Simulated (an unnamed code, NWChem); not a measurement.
# What LDA and CCSD(T) cost for AlSiH3OBr

AlSiH3OBr (SMILES [SiH3][O][Al][Br]) has 7 atoms, and is taken here as neutral and with spin multiplicity 2. A run at the CCSD(T)/def2-TZVPP level (205 basis functions) needed 4.5 min in the unnamed code, on 4 threads of an Arm Neoverse V1.

Neighbour distances: Al–Br 2.28 Å, Si–O 1.63 Å, Al–O 1.68 Å, Si–H 1.49 Å. Single points, run with the unnamed code. Settings: unrestricted. Hardware for each run: 4 threads of an Arm Neoverse V1.

| Method | Basis | Energy (hartree) | Correlation energy (hartree) | Dipole (D) | Wall time | Notes |
| --- | --- | --- | --- | --- | --- | --- |
| LDA | def2-TZVPP (205 functions) | −3176.95212 | – | – | 1.5 s |  |
| BLYP-D4 | def2-TZVPP (205 functions) | −3183.30930 | – | – | 2.7 s |  |
| B97M-V | def2-TZVPP (205 functions) | −3182.66219 | – | – | 13 s |  |
| r²SCAN-D4 | def2-TZVPP (205 functions) | −3183.18299 | – | 1.33 | 8.0 s | also forces |
| HSE06-D4 | def2-TZVPP (205 functions) | −3182.65874 | – | – | 5.5 s |  |
| PBE0-D4 | def2-TZVPP (205 functions) | −3182.67067 | – | – | 4.8 s |  |
| r²SCANh-D4 | def2-TZVPP (205 functions) | −3183.17495 | – | – | 9.5 s |  |
| PBE-QIDH | def2-TZVPP (205 functions) | −3182.17661 | – | – | 6.5 s | 20 frozen orbitals |
| MP2 | def2-QZVPP (376 functions) | −3181.18933 | −1.03236 | – | 23 s | 20 frozen orbitals |
| RPA@PBE | def2-TZVPP (205 functions) | −3181.13798 | −1.11135 | – | 6.5 s | 20 frozen orbitals |
| CCSD(T) | def2-TZVPP (205 functions) | −3180.82136 | −0.73429 | – | 4.5 min | 20 frozen orbitals |

No ratio to LDA/def2-TZVPP is drawn for the higher levels, because of different settings or searches for a lower state.

Neighbour distances: Al–Br 2.28 Å, Si–O 1.63 Å, Al–O 1.68 Å, Si–H 1.49 Å. Single points with forces, run with NWChem 7.3.0. Settings: unrestricted.

| Method | Basis | Energy (hartree) | Dipole (D) | Notes |
| --- | --- | --- | --- | --- |
| BLYP | 3-21G (63 functions) | −3167.50583 | 1.57 |  |
| HF | 3-21G (63 functions) | −3164.36920 | 2.61 |  |
| B3LYP | 6-31G* (94 functions) | −3182.95616 | 1.63 | Cartesian functions |

No ratio to BLYP/3-21G is drawn for B3LYP/6-31G*, since the runs differ in hardware and settings.

The CCSD(T)/def2-TZVPP run was launched with `dft run in.yaml --threads 4 --pin off --events-out ev --progress --plain --max-ram 10444MiB`.

Times are wall-clock times, each measured once on a host shared with other jobs, which makes it rough. The times of the unnamed code are those of a development build of December 2026. Unless noted, its times include a search for a lower state from other starts. Results belong to these settings; their convergence is not shown here.
